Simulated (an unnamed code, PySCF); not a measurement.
# What r²SCAN cost for C6H11P

C6H11P (SMILES C=CC1C(C)P1C) has 18 atoms, and is taken here as neutral and with spin multiplicity 1.

Neighbour distances: C–P 1.85 to 1.88 Å, C–C 1.32 to 1.51 Å, C–H 1.08 to 1.09 Å. Single points, computed with the unnamed code. Each run used 4 threads of an Arm Neoverse V1.

| Method | Basis | Energy (hartree) | Wall time | Notes |
| --- | --- | --- | --- | --- |
| r²SCAN-D4 | def2-SVP (157 functions) | −576.11890 | 2.2 s | no search from other starts |
| HF | STO-3G (50 functions) | −567.70307 | 0.22 s |  |

Another geometry was used too. Neighbour distances: C–P 1.85 to 1.88 Å, C–C 1.33 to 1.51 Å, C–H 1.08 to 1.09 Å. TDDFT calculation with polarisability and fields on a grid, computed with PySCF 2.14.0 (with in-house routines). Settings: def2-SVPD (232 functions); density fitting; PBE0 (6 singlets and 2 triplets). Result: lowest singlet excitation 5.67 eV, HOMO–LUMO gap 6.30 eV.

The r²SCAN-D4/def2-SVP run was launched with `dft run input.yaml --threads 4 --pin off --max-ram 7830MiB --events-out events.jsonl --progress --plain --runs-dir runs`.

Times are wall-clock times, each measured once on a host shared with other jobs, which makes it rough. The unnamed code was a development build of December 2026, and later builds may differ in speed. Unless noted, its times include a search for a lower state from other starts. The results hold for the settings shown, and need not be converged.
